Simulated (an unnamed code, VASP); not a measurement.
# What HSE06 cost for C48As

The system is a slab of composition C48As. A run at the HSE06 level (49 atoms, 2×2×1 k mesh) needed 47 s in the unnamed code, on one NVIDIA GB200 GPU and 8 threads of an Arm Neoverse V2.

Cell: 49 atoms, edges of 5.026, 5.026 and 23.773 Å, angles of 90°. Single points with forces, populations and analysis of states, computed with the unnamed code. Settings: a 2×2×1 k mesh; spin-polarised. Each run used one NVIDIA GB200 GPU and 8 threads of an Arm Neoverse V2.
- r²SCAN (plane waves to 500 eV with PAW): 16 s; gap 1.46 eV, largest force 0.285 eV/Å, net moment 1.00 μB
- HSE06 (plane waves to 420 eV with PAW): 47 s; gap 2.14 eV, largest force 0.689 eV/Å, net moment 1.00 μB

No ratio is drawn from the two times, since the runs differ in settings.

The cell is the same as above. Single points with forces, stress and populations, run with VASP 6.6.1. Settings: spin-polarised.
- PBEsol (plane waves to 520 eV with PAW (As, C); 3×3×1 mesh; also fields on a grid): gap 1.02 eV, largest force 0.162 eV/Å, net moment 1.00 μB
- r²SCAN (plane waves to 580 eV with PAW (As, C); 2×2×1 mesh): gap 1.43 eV, largest force 0.191 eV/Å, net moment 1.00 μB

The HSE06 run was launched with `dft run in.yaml --threads 8 --pin off --max-ram 118750MiB --runs-dir r --events-out ev --progress --plain --backend cuda --devices 0, --max-vram 170GiB`.

Each time is the wall time of a single run on a host shared with other jobs, which makes it rough. Other jobs may have used the GPU too. The unnamed code was a development build of December 2026, and later builds may differ in speed. With spin, its times can include a search for a lower state. Gaps lie between the cell's highest filled and lowest empty level on the k mesh. Results belong to these settings; their convergence is not shown here.
